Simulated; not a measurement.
# The cost of calculations on CHGeNaSi

CHGeNaSi has 5 atoms, and is taken here as neutral and with spin multiplicity 1. A run at the r²SCAN-D4/def2-SVP level (84 basis functions) took 3.3 s, on 2 threads of an Intel Xeon at 2.5 GHz (Skylake/Cascade Lake). Every run below took under ten seconds.

Neighbour distances: Ge–C 1.84 Å, Na–Si 2.86 Å, Si–C 1.75 Å, Na–H 1.65 Å. Single points, run with an electronic-structure code. Each one ran with 2 threads of an Intel Xeon at 2.5 GHz (Skylake/Cascade Lake).
- r²SCAN-D4 (def2-SVP, 84 functions; no search from other starts): 3.3 s; energy −2566.83004 hartree
- HF (STO-3G, 42 functions): 0.58 s; energy −2534.89922 hartree

No cost ratio is given, since the runs differ in settings.

The r²SCAN-D4/def2-SVP run was launched with `dft run input.yaml --threads 2 --pin off --max-ram 4350MiB --events-out events.jsonl --progress --plain --runs-dir runs`.

Times are wall-clock times, each measured once on a shared host, where other jobs can slow it. The program was a development build of December 2026, and later builds may differ in speed. Unless noted, its times include a search for a lower state from other starts. The results hold for the settings shown, and need not be converged.
